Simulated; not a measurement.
# How long does r²SCAN take for SiF7?

The system is a crystal of composition SiF7. A run at the r²SCAN level (16 atoms, 4×4×4 k mesh) finished in 64 s, on 1 thread of an Arm Neoverse V2. Every run below took under five minutes.

Cell: 16 atoms, space group P23, edges of 7.829 Å, angles of 90°, 29.99 Å³ per atom. Single points with forces and stress, computed with an electronic-structure code. Settings: no spin polarisation. Hardware for each run: 1 thread of an Arm Neoverse V2.

| Method | Basis | k mesh | Gap (eV) | Pressure (GPa) | Largest force (eV/Å) | Wall time |
| --- | --- | --- | --- | --- | --- | --- |
| PBE | PAW, 420 eV | 2×2×2 | 3.57 | 0.0 | 0.001 | 6.8 s |
| r²SCAN | PAW, 500 eV | 4×4×4 | 4.48 | −1.4 | 0.701 | 64 s |

No cost ratio is given, since the runs differ in settings.

The r²SCAN run was launched with `dft run input.yaml --threads 1 --pin off --max-ram 2560MiB --backend cpu --events-out ev --progress --plain --runs-dir out`.

Times are wall-clock times, each measured once on a shared host, where other jobs can slow it. The program was a development build of December 2026, and later builds may differ in speed. Gaps are read on the k mesh, which can miss the band edges. Results belong to these settings; their convergence is not shown here.
